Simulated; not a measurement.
# The cost of calculations on C5H4F2S

C5H4F2S (SMILES C=CC(=C=S)C(F)F) has 12 atoms, and is taken here as neutral and with spin multiplicity 1. A run at the CCSD(T)/def2-SVP level (136 basis functions) took 32 s, on 4 threads of an Arm Neoverse V1. Every run below took under a minute.

Neighbour distances: C–S 1.56 Å, C–F 1.36 Å, C–C 1.33 to 1.51 Å, C–H 1.09 to 1.11 Å. Single points, run with an electronic-structure code. Each run used 4 threads of an Arm Neoverse V1.

| Method | Basis | Energy (hartree) | Correlation energy (hartree) | Wall time | Notes |
| --- | --- | --- | --- | --- | --- |
| MP2 | def2-TZVPP (315 functions) | −789.62383 | −1.45126 | 9.6 s | 12 frozen orbitals |
| CCSD(T) | def2-SVP (136 functions) | −788.80599 | −1.23501 | 32 s | 12 frozen orbitals |

No ratio is drawn from the two times, since the runs differ in settings.

Another geometry was used too. Neighbour distances: C–S 1.55 Å, C–F 1.35 to 1.36 Å, C–C 1.32 to 1.51 Å, C–H 1.08 to 1.10 Å. Single point, run with an electronic-structure code. Settings: def2-SVP (136 functions); no search from other starts. r²SCAN-D4 took 2.1 s on 4 threads of an Arm Neoverse V1. Result: energy −790.10489 hartree.

The CCSD(T)/def2-SVP run was launched with `dft run input.yaml --threads 4 --pin off --max-ram 7830MiB --events-out events.jsonl --progress --plain --runs-dir runs`.

Each time is the wall time of a single run on a shared host, where other jobs can slow it. The program was a development build of December 2026, and later builds may differ in speed. Unless noted, its times include a search for a lower state from other starts. The results hold for the settings shown, and need not be converged.
